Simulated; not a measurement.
# The cost of calculations on Sc2In30As32

The system is a supercell of composition Sc2In30As32. A run at the HSE06 level (64 atoms, 1×1×1 shifted k mesh) finished in 2.1 min, on one NVIDIA H100 GPU and 4 threads of an AMD EPYC 7R13 (Zen 3). Every run below took under five minutes.

Cell: 64 atoms, edges of 12.175 Å, angles of 90°, 28.20 Å³ per atom. Single points with forces, populations and analysis of states, run with an electronic-structure code. Settings: a 1×1×1 shifted k mesh; no spin polarisation; symmetry off. Each run used one NVIDIA H100 GPU and 4 threads of an AMD EPYC 7R13 (Zen 3).
- r²SCAN (plane waves to 500 eV with PAW): 21 s; gap 1.58 eV, largest force 0.089 eV/Å
- HSE06 (plane waves to 420 eV with PAW): 2.1 min; largest force 0.167 eV/Å

No ratio is drawn from the two times, since the runs differ in settings. At one k point in this cell, the results of HSE06 may be off.

The HSE06 run was launched with `dft run in.yaml --threads 4 --pin off --max-ram 61750MiB --runs-dir r --events-out ev --progress --plain --backend cuda --devices 0, --max-vram 37GiB`.

Each time is the wall time of a single run on a shared host, where other jobs can slow it. Other jobs may have used the GPU too. The times of the program are those of a development build of December 2026. Gaps lie between the cell's highest filled and lowest empty level on the k mesh. Results belong to these settings; their convergence is not shown here.
